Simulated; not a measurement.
# Timings for C5H9FSe: HF and r²SCAN

C5H9FSe (SMILES CC#CC(C)F.[SeH2]) has 16 atoms, and is taken here as neutral and with spin multiplicity 1. A run at the r²SCAN-D4/def2-SVP level (161 basis functions) needed 2.6 s, on 4 threads of an Arm Neoverse V1. Every run below took under ten seconds.

Neighbour distances: C–F 1.39 Å, C–C 1.20 to 1.52 Å, Se–H 1.44 Å, C–H 1.09 to 1.10 Å. No bond of normal length joins C5H7F and H2Se, which come within 2.51 Å. Single points, computed with an electronic-structure code. Hardware for each run: 4 threads of an Arm Neoverse V1.
- r²SCAN-D4 (def2-SVP, 161 functions; no search from other starts): 2.6 s; energy −2696.58192 hartree
- HF (STO-3G, 57 functions): 0.30 s; energy −2663.75226 hartree

No cost ratio is given, since the runs differ in settings.

The r²SCAN-D4/def2-SVP run was launched with `dft run input.yaml --threads 4 --pin off --max-ram 7830MiB --events-out events.jsonl --progress --plain --runs-dir runs`.

Each time is the wall time of a single run on a shared host, where other jobs can slow it. The times of the program are those of a development build of December 2026. Unless noted, its times include a search for a lower state from other starts. The results hold for the settings shown, and need not be converged.
